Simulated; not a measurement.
# CH3OSSi: results and run times by method

CH3OSSi has 7 atoms, and is taken here with a charge of +1 and with spin multiplicity 1. A run at the CCSD(T)/def2-TZVP level (154 basis functions) needed 25 s, on 1 thread of an Intel Xeon Platinum 8488C (Sapphire Rapids). Every run below took under a minute.

Neighbour distances include: Si–S 2.23 Å, C–S 1.70 Å, Si–O 1.78 Å, Si–C 2.33 Å. Single points, computed with an electronic-structure code. Hardware for each run: 1 thread of an Intel Xeon Platinum 8488C (Sapphire Rapids).

| Method | Basis | Energy (hartree) | Correlation energy (hartree) | HOMO–LUMO gap (eV) | Wall time | Notes |
| --- | --- | --- | --- | --- | --- | --- |
| PBE0 | def2-TZVPD (193 functions) | −802.24025 | – | 6.27 | 6.6 s | also forces |
| CCSD(T) | def2-TZVP (154 functions) | −801.48410 | −0.70890 | – | 25 s | 12 frozen orbitals |

No ratio is drawn from the two times, since the runs differ in settings.

The CCSD(T)/def2-TZVP run was launched with `dft run input.yaml --threads 1 --pin off --max-ram 2610MiB --events-out events.jsonl --progress --plain --runs-dir runs`.

Times are wall-clock times, each measured once on a host shared with other jobs, which makes it rough. The program was a development build of December 2026, and later builds may differ in speed. Unless noted, its times include a search for a lower state from other starts. The results hold for the settings shown, and need not be converged.
